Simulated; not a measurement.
# The cost of calculations on C26H12F6O6

C26H12F6O6 (SMILES FC(F)(F)c1ccc(-c2ccc(-c3ccc(-c4ccc(-c5ccc(-c6ccc(C(F)(F)F)o6)o5)o4)o3)o2)o1) has 50 atoms, and is taken here as neutral and with spin multiplicity 3, which need not be its ground state. A run at the PBE0-D4/def2-SVP level (592 basis functions) finished in 16 s, on one NVIDIA H100 GPU and 2 threads of an AMD EPYC 7R13 (Zen 3). Every run below took under a minute.

Neighbour distances: C–F 1.34 Å, C–O 1.36 Å, C–C 1.37 to 1.49 Å, C–H 1.09 Å. Single points, computed with an electronic-structure code. Settings: def2-SVP (592 functions); unrestricted; no search from other starts; density fitting. Hardware for each run: one NVIDIA H100 GPU and 2 threads of an AMD EPYC 7R13 (Zen 3).

| Method | Energy (hartree) | Wall time | Notes |
| --- | --- | --- | --- |
| PBE-D4 | −2044.63266 | 14 s | started from an earlier run |
| PBE0-D4 | −2044.64406 | 16 s |  |

No cost ratio is given, since the runs differ in settings. A busy host probably lengthened the run of PBE-D4.

The PBE0-D4 run was launched with `dft run in.yaml --threads 2 --pin off --events-out ev --progress --plain --max-ram 32768MiB --backend cuda --devices 0, --max-vram 18GiB`.

Each time is the wall time of a single run on a host shared with other jobs, which makes it rough. Other jobs may have used the GPU too. The program was a development build of December 2026, and later builds may differ in speed. Results belong to these settings; their convergence is not shown here.
